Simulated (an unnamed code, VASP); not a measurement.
# TiO2 at 2 levels of theory: results, times and hardware

The system is a crystal of composition TiO2. A relaxation of cell and atoms at the r²SCAN+rVV10 level (6 atoms, 12×12×2 k mesh) finished in 64 min in VASP, with 1 MPI rank on an Intel Xeon (Emerald Rapids).

Starting cell: 6 atoms, space group P6_3mc, edges of 2.959, 2.959 and 9.897 Å, angles of 90°, 90° and 120°, 12.51 Å³ per atom. Relaxation of cell and atoms, computed with VASP 6.6.1. Settings: plane waves to 600 eV with PAW (O, Ti_sv); a 12×12×2 k mesh; no spin polarisation. r²SCAN+rVV10 took 64 min with 1 MPI rank on an Intel Xeon (Emerald Rapids). Result: relaxed volume 11.35 Å³/atom, gap 2.88 eV.

The time of r²SCAN+rVV10 includes a first step with PBE, which took 44 s.

Starting cell: 6 atoms, space group P6_3mc, edges of 2.871, 2.871 and 9.637 Å, angles of 90°, 90° and 120°, 11.46 Å³ per atom. Relaxation of cell and atoms, run with the unnamed code. Settings: plane waves to 420 eV with PAW; a 9×9×2 k mesh; no spin polarisation; PBEsol. Result: relaxed volume 12.51 Å³/atom, gap 2.66 eV.

Each step of the r²SCAN+rVV10 run was launched with `mpirun -np 1 vasp_std > vasp.out`.

Times are wall-clock times, each measured once on a host shared with other jobs, which makes it rough. The unnamed code was a development build of December 2026. Gaps are read on the k mesh, which can miss the band edges. The results hold for the settings shown, and need not be converged.
